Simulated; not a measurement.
# What BLYP and CCSD(T) cost for C6H15ClO3Ti

C6H15ClO3Ti (SMILES CC[O][Ti]([Cl])([O]CC)[O]CC) has 26 atoms, and is taken here as neutral and with spin multiplicity 1. A run at the CCSD(T)/def2-TZVPP level (595 basis functions) needed 98 s, on one NVIDIA H100 GPU and 11 threads of an AMD EPYC 7R13 (Zen 3). Every run below took under five minutes.

Neighbour distances include: Ti–Cl 2.24 Å, Ti–O 1.77 Å, C–O 1.40 Å, C–C 1.51 Å. Single points, run with an electronic-structure code. Each run used one NVIDIA H100 GPU and 11 threads of an AMD EPYC 7R13 (Zen 3).

| Method | Basis | Energy (hartree) | Correlation energy (hartree) | HOMO–LUMO gap (eV) | Dipole (D) | Wall time | Notes |
| --- | --- | --- | --- | --- | --- | --- | --- |
| BLYP-D4 | def2-TZVPP (595 functions) | −1773.36877 | – | 4.50 | – | 3.1 s |  |
| revPBE-D4 | def2-TZVPP (595 functions) | −1773.19388 | – | 4.51 | – | 3.0 s |  |
| B97M-V | def2-TZVPP (595 functions) | −1773.06698 | – | 4.96 | – | 3.7 s |  |
| r²SCAN-D4 | def2-TZVPP (595 functions) | −1773.15551 | – | 4.87 | 5.01 | 3.2 s | also forces |
| HF | cc-pVTZ (582 functions) | −1768.86101 | – | – | 4.77 | 14 s | also forces |
| HSE06-D4 | def2-TZVPP (595 functions) | −1772.53674 | – | 6.10 | – | 3.0 s |  |
| PBE0-D4 | def2-TZVPP (595 functions) | −1772.57886 | – | 6.88 | – | 2.7 s |  |
| r²SCANh-D4 | def2-TZVPP (595 functions) | −1773.11205 | – | 5.78 | – | 3.0 s |  |
| PBE-QIDH | def2-TZVPP (595 functions) | −1772.30060 | – | – | – | 4.2 s | 19 frozen orbitals |
| MP2 | def2-QZVPP (1126 functions) | −1771.47216 | −2.56741 | – | – | 8.0 s | 19 frozen orbitals |
| RPA@PBE | def2-TZVPP (595 functions) | −1772.50831 | −3.83901 | – | – | 6.5 s | 19 frozen orbitals |
| CCSD(T) | def2-TZVPP (595 functions) | −1771.43242 | −2.57705 | – | – | 98 s | 19 frozen orbitals |

No ratio to BLYP-D4/def2-TZVPP is drawn for the higher levels, because of different settings or a GPU on a shared host.

The CCSD(T)/def2-TZVPP run was launched with `dft run in.yaml --threads 11 --pin off --events-out ev --progress --plain --max-ram 174080MiB --backend cuda --devices 0, --max-vram 75GiB`.

Each time is the wall time of a single run on a host shared with other jobs, which makes it rough. The times of the program are those of a development build of December 2026. Unless noted, its times include a search for a lower state from other starts. The results hold for the settings shown, and need not be converged.
